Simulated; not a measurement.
# LiGaCl3: results and run times by method

LiGaCl3 has 5 atoms, and is taken here with a charge of +1 and with spin multiplicity 1. A run at the CCSD(T)/def2-TZVPPD level (229 basis functions) took 2.0 min, on 4 threads of an Arm Neoverse V1. Every run below took under five minutes.

Neighbour distances: Ga–Cl 2.06 to 2.16 Å, Li–Ga 3.03 Å, Li–Cl 2.38 Å. Single points, run with an electronic-structure code. Each one ran with 4 threads of an Arm Neoverse V1.

| Method | Basis | Energy (hartree) | Correlation energy (hartree) | HOMO–LUMO gap (eV) | Wall time | Notes |
| --- | --- | --- | --- | --- | --- | --- |
| PBE-D4 | def2-TZVPPD (229 functions) | −3312.11694 | – | – | 2.4 s |  |
| revPBE-D4 | def2-TZVPPD (229 functions) | −3312.60405 | – | – | 2.9 s |  |
| B97M-V | def2-TZVPPD (229 functions) | −3312.29116 | – | – | 8.5 s |  |
| r²SCAN-D4 | def2-TZVPPD (229 functions) | −3312.89052 | – | – | 5.5 s |  |
| HF | STO-3G (50 functions) | −3272.05546 | – | – | 0.20 s |  |
| B3LYP-D4 | def2-TZVPPD (229 functions) | −3313.09506 | – | – | 4.8 s |  |
| PBE0-D4 | def2-TZVPPD (229 functions) | −3312.27225 | – | 7.22 | 4.3 s |  |
| ωB97M-V | def2-TZVPPD (229 functions) | −3312.81900 | – | – | 12 s |  |
| B2PLYP | def2-TZVPPD (229 functions) | −3312.23704 | – | – | 7.5 s | 24 frozen orbitals |
| MP2 | def2-QZVPPD (367 functions) | −3310.43406 | −1.11072 | – | 18 s | 24 frozen orbitals |
| CCSD(T) | def2-TZVPPD (229 functions) | −3310.13340 | −0.88765 | – | 2.0 min | 24 frozen orbitals |

On like hardware and at like settings, ωB97M-V/def2-TZVPPD took about 5.0 times as long as PBE-D4/def2-TZVPPD, B2PLYP/def2-TZVPPD about 3.1 times and CCSD(T)/def2-TZVPPD about 49 times. No ratio to PBE-D4/def2-TZVPPD is drawn for MP2/def2-QZVPPD, since the runs differ in settings.

The CCSD(T)/def2-TZVPPD run was launched with `dft run in.yaml --threads 4 --pin off --events-out ev --progress --plain --max-ram 9574MiB`.

Times are wall-clock times, each measured once on a host shared with other jobs, which makes it rough. The times of the program are those of a development build of December 2026. Unless noted, its times include a search for a lower state from other starts. The results hold for the settings shown, and need not be converged.
